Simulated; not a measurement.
Timings for Si47C47P: PBE, HSE06 and more

The system is a supercell of composition Si47C47P with a charge of −1 per cell. A run at the HSE06 level (95 atoms, 1×1×1 shifted k mesh) finished in 51 s, on 8 threads of an AMD EPYC 9R45 (Zen 5), building on an earlier run. Every run below took under a minute.

Cell: 95 atoms, edges of 10.718, 10.718 and 10.129 Å, angles of 90°, 90° and 120°, 10.61 Å³ per atom. Single points with forces, computed with an electronic-structure code. Settings: a 1×1×1 shifted k mesh; no spin polarisation. Hardware for each run: 8 threads of an AMD EPYC 9R45 (Zen 5).

Method  Basis                         Gap (eV)  Largest force (eV/Å)  Wall time  Notes
PBE     PAW (an earlier set), 420 eV  0.82      0.030                 1.9 s      started from an earlier run
r²SCAN  PAW (an earlier set), 500 eV  1.01      0.325                 6.1 s
HSE06   PAW (an earlier set), 420 eV  1.49      0.172                 51 s       started from an earlier run; also populations and analysis of states

No ratio to PBE is drawn for r²SCAN or HSE06, since the runs differ in settings. The gap is 0.67 eV wider with HSE06 than with PBE.

The HSE06 run was launched with:
    dft run input.yaml --threads 8 --pin off --max-ram 19783MiB --backend cpu --events-out ev --progress --plain --runs-dir out

Each time is the wall time of a single run on a host shared with other jobs, which makes it rough. The times of the program are those of a development build of December 2026. Gaps lie between the cell's highest filled and lowest empty level on the k mesh. The results hold for the settings shown, and need not be converged.
